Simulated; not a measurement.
# C4H6OSSi: results and run times by method

C4H6OSSi (SMILES OC1=CC=C[SiH]1S) has 13 atoms, and is taken here as neutral and with spin multiplicity 1. A run at the r²SCAN-D4/def2-SVP level (136 basis functions) needed 9.1 s, on 2 threads of an Intel Xeon at 2.5 GHz (Skylake/Cascade Lake). Every run below took under ten seconds.

Neighbour distances include: Si–S 2.16 Å, Si–C 1.87 to 1.91 Å, C–O 1.36 Å, C–C 1.34 to 1.45 Å. Single points, run with an electronic-structure code. Hardware for each run: 2 threads of an Intel Xeon at 2.5 GHz (Skylake/Cascade Lake).

| Method | Basis | Energy (hartree) | HOMO–LUMO gap (eV) | Wall time | Notes |
| --- | --- | --- | --- | --- | --- |
| r²SCAN-D4 | def2-SVP (136 functions) | −918.36780 | 2.86 | 9.1 s | no search from other starts |
| HF | STO-3G (49 functions) | −905.69880 | – | 1.3 s |  |

No ratio is drawn from the two times, since the runs differ in settings.

The r²SCAN-D4/def2-SVP run was launched with `dft run input.yaml --threads 2 --pin off --max-ram 5220MiB --events-out events.jsonl --progress --plain --runs-dir runs`.

Each time is the wall time of a single run on a shared host, where other jobs can slow it. The times of the program are those of a development build of December 2026. Unless noted, its times include a search for a lower state from other starts. The results hold for the settings shown, and need not be converged.
